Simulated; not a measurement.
# The cost of calculations on C14H8O2

C14H8O2 has 24 atoms, and is taken here with a charge of +1 and with spin multiplicity 2. A run at the PBE0-D4/def2-SVP level (264 basis functions) finished in 13 s, on 4 threads of an Arm Neoverse V1, building on an earlier run. Every run below took under a minute.

Neighbour distances: C–O 1.32 to 1.39 Å, C–C 1.37 to 1.43 Å, C–H 1.09 Å. Single points, computed with an electronic-structure code. Settings: def2-SVP (264 functions); unrestricted; no search from other starts; started from an earlier run. Each one ran with 4 threads of an Arm Neoverse V1.
- PBE-D4: 11 s; energy −687.19333 hartree
- PBE0-D4: 13 s; energy −687.22158 hartree

No cost ratio is given, because of a start from an earlier run.

The PBE0-D4 run was launched with `dft run in.yaml --threads 4 --pin off --events-out ev --progress --plain --max-ram 6963MiB`.

Times are wall-clock times, each measured once on a shared host, where other jobs can slow it. The times of the program are those of a development build of December 2026. The results hold for the settings shown, and need not be converged.
